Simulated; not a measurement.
# BNHO at 12 levels of theory: results, times and hardware

BNHO has 4 atoms, and is taken here with a charge of +1 and with spin multiplicity 5, which need not be its ground state. A run at the CCSDT(Q)/cc-pVDZ level (47 basis functions) finished in 72 s, on 1 thread of an Arm Neoverse V1. Every run below took under five minutes.

Neighbour distances: B–O 1.30 Å, B–N 1.46 Å, N–H 1.02 Å. Single points, computed with an electronic-structure code. Settings: cc-pVDZ (47 functions); unrestricted. Each one ran with 1 thread of an Arm Neoverse V1.

| Method | Energy (hartree) | Correlation energy (hartree) | Wall time | Notes |
| --- | --- | --- | --- | --- |
| BLYP | −154.80655 | – | 2.9 s |  |
| PBE | −154.65238 | – | 2.2 s |  |
| r²SCAN | −154.76868 | – | 7.0 s | also forces |
| HF | −154.13107 | – | 0.57 s |  |
| B3LYP | −154.83943 | – | 2.4 s |  |
| PBE0 | −154.66619 | – | 4.2 s | also forces |
| ωB97M-V | −154.78588 | – | 14 s | also forces |
| B2PLYP | −154.69987 | – | 3.9 s | 3 frozen orbitals |
| MP2 | −154.40876 | −0.27769 | 1.2 s | 3 frozen orbitals |
| RPA@PBE | −154.61121 | −0.52194 | 4.5 s | 3 frozen orbitals |
| CCSD(T) | −154.45329 | −0.32222 | 11 s | 3 frozen orbitals; also forces |
| CCSDT(Q) | −154.45535 | −0.32428 | 72 s | 3 frozen orbitals |

No ratio to PBE is drawn for the higher levels, because of different settings or searches for a lower state. CCSDT(Q) lies 2.06 millihartree below CCSD(T).

The CCSDT(Q) run was launched with `dft run in.yaml --threads 1 --pin off --events-out ev --progress --plain --max-ram 2393MiB`.

Times are wall-clock times, each measured once on a shared host, where other jobs can slow it. The times of the program are those of a development build of December 2026. Unless noted, its times include a search for a lower state from other starts. Results belong to these settings; their convergence is not shown here.
